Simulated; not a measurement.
# LiWO3 at 2 levels of theory: results, times and hardware

The system is a crystal of composition LiWO3. A run at the r²SCAN level (10 atoms, 6×6×6 k mesh) finished in 14 s, on 1 thread of an Intel Xeon 6975P-C (Granite Rapids). Every run below took under five minutes.

Cell: 10 atoms, space group R3c, edges of 5.468 Å, angles of 56.7°, 10.67 Å³ per atom. Single points with forces and stress, computed with an electronic-structure code. Settings: a 6×6×6 k mesh; no spin polarisation. Each run used 1 thread of an Intel Xeon 6975P-C (Granite Rapids).

| Method | Basis | Gap (eV) | Pressure (GPa) | Largest force (eV/Å) | Wall time | Notes |
| --- | --- | --- | --- | --- | --- | --- |
| PBE | PAW, 420 eV | none | 0.0 | 0.006 | 1.9 min | also bands on a path, DOS, Bader charges, populations and fields on a grid |
| r²SCAN | PAW, 500 eV | none | −5.4 | 0.121 | 14 s |  |

No cost ratio is given, since the runs differ in settings.

The r²SCAN run was launched with `dft run input.yaml --threads 1 --pin off --max-ram 2560MiB --backend cpu --events-out ev --progress --plain --runs-dir out`.

Each time is the wall time of a single run on a host shared with other jobs, which makes it rough. The times of the program are those of a development build of December 2026. The results hold for the settings shown, and need not be converged.
